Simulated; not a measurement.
# What ωB97X and B2GP-PLYP cost for AlSiNH5OF

AlSiNH5OF has 10 atoms, and is taken here with a charge of +1 and with spin multiplicity 2. A run at the B2GP-PLYP/def2-SVP level (103 basis functions) took 8.0 s, on 4 threads of an Arm Neoverse V1. Every run below took under ten seconds.

Neighbour distances include: Al–F 1.64 Å, Si–O 1.62 Å, Al–O 1.67 Å, Al–N 1.75 Å. Single point with forces, computed with an electronic-structure code. Settings: def2-SVP (103 functions); unrestricted; density fitting. B2GP-PLYP (13 frozen orbitals) took 8.0 s on 4 threads of an Arm Neoverse V1. Result: energy −763.66003 hartree.

Another geometry was used too. Neighbour distances include: Al–F 2.16 Å, Si–O 1.75 Å, Al–O 1.33 Å, Al–N 1.82 Å. The geometry need not be a minimum. Single point with forces, computed with an electronic-structure code. Settings: def2-mTZVP (121 functions); unrestricted; density fitting; scalar-relativistic. ωB97X took 4.9 s on 4 threads of an Arm Neoverse V1. Result: energy −765.47887 hartree.

The B2GP-PLYP/def2-SVP run was launched with `dft run in.yaml --threads 4 --pin off --events-out ev --progress --plain --max-ram 10444MiB`.

Each time is the wall time of a single run on a host shared with other jobs, which makes it rough. The program was a development build of December 2026, and later builds may differ in speed. Unless noted, its times include a search for a lower state from other starts. Results belong to these settings; their convergence is not shown here.
